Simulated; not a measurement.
C2H6Cl2Zr at 3 levels of theory: results, times and hardware

C2H6Cl2Zr has 11 atoms, and is taken here as neutral and with spin multiplicity 3, which need not be its ground state. A run at the PBE0-D4/def2-TZVP level (212 basis functions) took 34 s, on 4 threads of an Arm Neoverse N1.

Neighbour distances: Zr–Cl 2.36 Å, Zr–C 2.19 Å, C–H 1.11 Å. Single points, run with an electronic-structure code. Settings: def2-TZVP (212 functions); unrestricted; no search from other starts; core potential. Each one ran with 4 threads of an Arm Neoverse N1.

Method     Energy (hartree)  Wall time  Notes
PBE-D4     −1046.88558       20 s       started from an earlier run
r²SCAN-D4  −1047.27184       45 s       started from an earlier run
PBE0-D4    −1046.94237       34 s

No ratio to PBE-D4 is drawn for r²SCAN-D4 or PBE0-D4, because of different settings or a start from an earlier run.

The PBE0-D4 run was launched with:
    dft run in.yaml --threads 4 --pin off --events-out ev --progress --plain --max-ram 4787MiB

Times are wall-clock times, each measured once on a shared host, where other jobs can slow it. The times of the program are those of a development build of December 2026. Results belong to these settings; their convergence is not shown here.
